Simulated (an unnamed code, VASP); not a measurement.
How long does r²SCAN take for CaPtCl6?

The system is a crystal of composition CaPtCl6. A run at the r²SCAN level (8 atoms, 6×6×6 k mesh) finished in 4.7 min in the unnamed code, on 1 thread of an Intel Xeon Platinum 8259CL (Cascade Lake).

Cell: 8 atoms, space group R-3, edges of 6.892 Å, angles of 55.1°, 25.63 Å³ per atom. Single points, computed with the unnamed code. Settings: a 6×6×6 k mesh; no spin polarisation. Each one ran with 1 thread of an Intel Xeon Platinum 8259CL (Cascade Lake).

Method  Basis        Gap (eV)  Pressure (GPa)  Largest force (eV/Å)  Wall time  Notes
LDA     PAW, 420 eV  1.55      −4.6            0.369                 3.0 min    also forces, stress, bands on a path, DOS, Bader charges, populations and fields on a grid
PBE     PAW, 420 eV  1.67      –               –                     25 s       started from an earlier run; also analysis of states
r²SCAN  PAW, 500 eV  1.96      −1.4            0.138                 4.7 min    also forces, stress, bands on a path, DOS, Bader charges, populations and fields on a grid

No ratio to PBE is drawn for r²SCAN, since the runs differ in settings.

Starting cell: 8 atoms, space group Fm-3m, edges of 7.068 Å, angles of 60°, 31.21 Å³ per atom. Relaxation of cell and atoms, computed with VASP 6.6.1. Settings: plane waves to 550 eV with PAW (Ca_sv, Cl, Pt); a 4×4×4 k mesh; no spin polarisation; r²SCAN+rVV10. Result: relaxed volume 31.57 Å³/atom, gap 1.56 eV.

r²SCAN+rVV10 includes a first relaxation with PBE.

The r²SCAN run was launched with:
    dft run input.yaml --threads 1 --pin off --max-ram 2048MiB --backend cpu --events-out ev --progress --plain --runs-dir out

Times are wall-clock times, each measured once on a host shared with other jobs, which makes it rough. The unnamed code was a development build of December 2026, and later builds may differ in speed. Gaps are read on the k mesh, which can miss the band edges. Results belong to these settings; their convergence is not shown here.
